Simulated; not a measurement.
What r²SCAN and CCSD(T) cost for C2H7BO3Si

C2H7BO3Si (SMILES [SiH3]OB1OCCO1) has 14 atoms, and is taken here as neutral and with spin multiplicity 1. A run at the CCSD(T)/def2-SVP level (137 basis functions) needed 15 s, on 4 threads of an Intel Xeon Platinum 8259CL (Cascade Lake). Every run below took under a minute.

Neighbour distances include: Si–O 1.69 Å, C–O 1.43 Å, B–O 1.36 to 1.39 Å, C–C 1.55 Å. Single points, run with an electronic-structure code. Hardware for each run: 4 threads of an Intel Xeon Platinum 8259CL (Cascade Lake).

Method   Basis                       Energy (hartree)  Correlation energy (hartree)  Wall time  Notes
MP2      def2-TZVPP (326 functions)  −619.59772        −1.24381                      7.2 s      11 frozen orbitals
CCSD(T)  def2-SVP (137 functions)    −618.93369        −1.07578                      15 s       11 frozen orbitals

No ratio is drawn from the two times, since the runs differ in settings.

Another geometry was used too. Neighbour distances include: Si–O 1.62 Å, C–O 1.41 Å, B–O 1.32 to 1.38 Å, C–C 1.55 Å. Single point, computed with an electronic-structure code. Settings: def2-SVP (137 functions); no search from other starts. r²SCAN-D4 took 1.4 s on 4 threads of an Intel Xeon Platinum 8259CL (Cascade Lake). Result: energy −620.06052 hartree.

The CCSD(T)/def2-SVP run was launched with:
    dft run input.yaml --threads 4 --pin off --max-ram 7830MiB --events-out events.jsonl --progress --plain --runs-dir runs

Each time is the wall time of a single run on a shared host, where other jobs can slow it. The program was a development build of December 2026, and later builds may differ in speed. Unless noted, its times include a search for a lower state from other starts. The results hold for the settings shown, and need not be converged.
